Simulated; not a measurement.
# CH6OSSi: results and run times by method

CH6OSSi has 10 atoms, and is taken here with a charge of +1 and with spin multiplicity 2. A run at the CCSD(T)/def2-TZVPP level (230 basis functions) finished in 5.5 s, on one NVIDIA H100 GPU and 2 threads of an AMD EPYC 7R13 (Zen 3). Every run below took under a minute.

Neighbour distances include: Si–S 2.12 Å, Si–O 1.64 Å, C–O 1.41 Å, S–H 1.34 Å. Single points, computed with an electronic-structure code. Settings: unrestricted.

| Method | Basis | Energy (hartree) | Correlation energy (hartree) | Wall time | Hardware | Notes |
| --- | --- | --- | --- | --- | --- | --- |
| PBE-D4 | def2-TZVPP (230 functions) | −803.94696 | – | 12 s | 2 threads, AMD EPYC 7R13 (Zen 3) |  |
| r²SCAN-D4 | def2-TZVPP (230 functions) | −804.28387 | – | 21 s | 2 threads, AMD EPYC 7R13 (Zen 3) |  |
| B3LYP-D4 | def2-TZVPP (230 functions) | −804.44809 | – | 19 s | 2 threads, AMD EPYC 7R13 (Zen 3) |  |
| PBE0-D4 | def2-TZVPP (230 functions) | −804.00248 | – | 12 s | 2 threads, AMD EPYC 7R13 (Zen 3) |  |
| ωB97M-V | def2-TZVPP (230 functions) | −804.28787 | – | 36 s | 2 threads, AMD EPYC 7R13 (Zen 3) |  |
| B2PLYP | def2-TZVPP (230 functions) | −804.05111 | – | 23 s | 2 threads, AMD EPYC 7R13 (Zen 3) | 12 frozen orbitals |
| MP2 | def2-QZVPP (434 functions) | −803.24847 | −0.72268 | 7.0 s | 1 × NVIDIA H100 + 2 threads, AMD EPYC 7R13 (Zen 3) | 12 frozen orbitals |
| CCSD(T) | def2-TZVPP (230 functions) | −803.24997 | −0.75069 | 5.5 s | 1 × NVIDIA H100 + 2 threads, AMD EPYC 7R13 (Zen 3) | 12 frozen orbitals |

No ratio to PBE-D4/def2-TZVPP is drawn for the higher levels, because of different hardware or settings or searches for a lower state.

The CCSD(T)/def2-TZVPP run was launched with `dft run in.yaml --threads 2 --pin off --events-out ev --progress --plain --max-ram 22528MiB --backend cuda --devices 0, --max-vram 18GiB`.

Times are wall-clock times, each measured once on a host shared with other jobs, which makes it rough. Other jobs may have used the GPU too. The times of the program are those of a development build of December 2026. Unless noted, its times include a search for a lower state from other starts. Results belong to these settings; their convergence is not shown here.
